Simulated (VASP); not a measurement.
# Timings for Hf2Pb4Sb2O13: PBE and r²SCAN

The system is a periodic cell of composition Hf2Pb4Sb2O13. A run at the r²SCAN level (21 atoms, 4×4×4 k mesh) took 38 min in VASP, with 1 MPI rank on an Intel Xeon 6975P-C (Granite Rapids).

Cell: 21 atoms, space group Imm2, edges of 7.607 Å, angles of 120.1°, 119.9° and 90°, 14.83 Å³ per atom. Single points with forces, stress and field gradients, run with VASP 6.6.1. Settings: plane waves to 520 eV with PAW (Hf_pv, O, Pb_d, Sb); a 4×4×4 k mesh; no spin polarisation.
- PBE: 18 min with 1 MPI rank on an AMD EPYC 9R45 (Zen 5); gap 1.49 eV, pressure 0.0 GPa, largest force 0.112 eV/Å
- r²SCAN: 38 min with 1 MPI rank on an Intel Xeon 6975P-C (Granite Rapids); gap 1.83 eV, pressure −4.9 GPa, largest force 0.290 eV/Å

No cost ratio is given, since the runs differ in hardware and settings. From PBE to r²SCAN the gap goes from 1.49 to 1.83 eV. The time of r²SCAN includes a first step with PBE, which took 12 min.

Each step of the r²SCAN run was launched with `mpirun -np 1 vasp_std > vasp.out`.

Times are wall-clock times, each measured once on a host shared with other jobs, which makes it rough. Gaps are read on the k mesh, which can miss the band edges. Results belong to these settings; their convergence is not shown here.
